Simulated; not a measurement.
CH6B2Zn: results and run times by method

CH6B2Zn has 10 atoms, and is taken here as neutral and with spin multiplicity 1. A run at the r²SCAN-D4/def2-SVP level (103 basis functions) needed 2.2 s, on 2 threads of an Arm Neoverse V1. Every run below took under ten seconds.

Neighbour distances include: Zn–C 2.03 Å, Zn–B 2.55 Å, B–C 1.54 Å, B–B 1.64 Å. Single points, computed with an electronic-structure code. Hardware for each run: 2 threads of an Arm Neoverse V1.

Method     Basis                     Energy (hartree)  Wall time  Notes
r²SCAN-D4  def2-SVP (103 functions)  −1870.33721       2.2 s      no search from other starts
HF         STO-3G (39 functions)     −1846.76427       1.2 s

No cost ratio is given, since the runs differ in settings.

The r²SCAN-D4/def2-SVP run was launched with:
    dft run input.yaml --threads 2 --pin off --max-ram 4350MiB --events-out events.jsonl --progress --plain --runs-dir runs

Times are wall-clock times, each measured once on a shared host, where other jobs can slow it. The program was a development build of December 2026, and later builds may differ in speed. Unless noted, its times include a search for a lower state from other starts. Results belong to these settings; their convergence is not shown here.
